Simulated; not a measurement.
# How long does CCSD(T) take for BSnSiH4F?

BSnSiH4F (SMILES F[B]1[SiH2][SnH2]1) has 8 atoms, and is taken here as neutral and with spin multiplicity 1. A run at the CCSD(T)/def2-TZVPP level (210 basis functions) needed 2.2 min, on 2 threads of an Arm Neoverse V2.

Neighbour distances include: Sn–Si 2.68 Å, B–Sn 2.24 Å, B–Si 1.94 Å, B–F 1.31 Å. Single points, computed with an electronic-structure code. Settings: core potential. Each run used 2 threads of an Arm Neoverse V2.

| Method | Basis | Energy (hartree) | Correlation energy (hartree) | HOMO–LUMO gap (eV) | Dipole (D) | Wall time | Notes |
| --- | --- | --- | --- | --- | --- | --- | --- |
| BLYP-D4 | def2-TZVPP (210 functions) | −630.85706 | – | 2.90 | – | 2.9 s |  |
| revPBE-D4 | def2-TZVPP (210 functions) | −630.88908 | – | 2.91 | – | 2.5 s |  |
| B97M-V | def2-TZVPP (210 functions) | −630.83229 | – | 3.23 | – | 12 s |  |
| r²SCAN-D4 | def2-TZVPP (210 functions) | −630.92183 | – | 3.21 | 0.62 | 6.0 s | also forces |
| HSE06-D4 | def2-TZVPP (210 functions) | −630.66606 | – | 3.79 | – | 4.1 s |  |
| PBE0-D4 | def2-TZVPP (210 functions) | −630.68043 | – | 4.55 | – | 3.5 s |  |
| r²SCAN0-D4 | def2-TZVPP (210 functions) | −630.87204 | – | 4.74 | – | 6.0 s |  |
| B2PLYP | def2-TZVPP (210 functions) | −630.50773 | – | – | – | 7.0 s | 11 frozen orbitals |
| MP2 | def2-QZVPP (386 functions) | −629.82071 | −1.05235 | – | – | 21 s | 11 frozen orbitals |
| RPA@PBE | def2-TZVPP (210 functions) | −629.95668 | −1.26778 | – | – | 6.5 s | 11 frozen orbitals |
| CCSD(T) | def2-TZVPP (210 functions) | −629.61044 | −0.85777 | – | – | 2.2 min | 11 frozen orbitals |

At the same numerical settings on the same kind of machine, B2PLYP/def2-TZVPP took about 2.4 times as long as BLYP-D4/def2-TZVPP, RPA@PBE/def2-TZVPP about 2.2 times and CCSD(T)/def2-TZVPP about 45 times. No ratio to BLYP-D4/def2-TZVPP is drawn for r²SCAN-D4/def2-TZVPP or MP2/def2-QZVPP, since the runs differ in settings.

The CCSD(T)/def2-TZVPP run was launched with `dft run in.yaml --threads 2 --pin off --events-out ev --progress --plain --max-ram 4352MiB`.

Each time is the wall time of a single run on a shared host, where other jobs can slow it. The times of the program are those of a development build of December 2026. Unless noted, its times include a search for a lower state from other starts. The results hold for the settings shown, and need not be converged.
